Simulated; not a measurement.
# How long does r²SCAN take for Cu36CH4S?

The system is a slab of composition Cu36CH4S. A run at the r²SCAN level (42 atoms, 4×4×1 k mesh) took 10 s, on one NVIDIA H100 GPU and 2 threads of an AMD EPYC 7R13 (Zen 3). Every run below took under a minute.

Cell: 42 atoms, edges of 7.658, 7.658 and 22.753 Å, angles of 90°, 90° and 60°. Single points with forces, run with an electronic-structure code. Settings: a 4×4×1 k mesh; no spin polarisation. Each one ran with one NVIDIA H100 GPU and 2 threads of an AMD EPYC 7R13 (Zen 3).
- PBE (plane waves to 420 eV with PAW): 4.8 s; no gap, largest force 0.267 eV/Å
- RPBE (plane waves to 420 eV with PAW): 4.8 s; no gap, largest force 0.338 eV/Å
- r²SCAN (plane waves to 500 eV with PAW): 10 s; no gap, largest force 0.294 eV/Å

No ratio to PBE is drawn for r²SCAN, since the runs differ in settings.

Each time is the wall time of a single run on a host shared with other jobs, which makes it rough. Other jobs may have used the GPU too. The program was a development build of December 2026, and later builds may differ in speed. The results hold for the settings shown, and need not be converged.
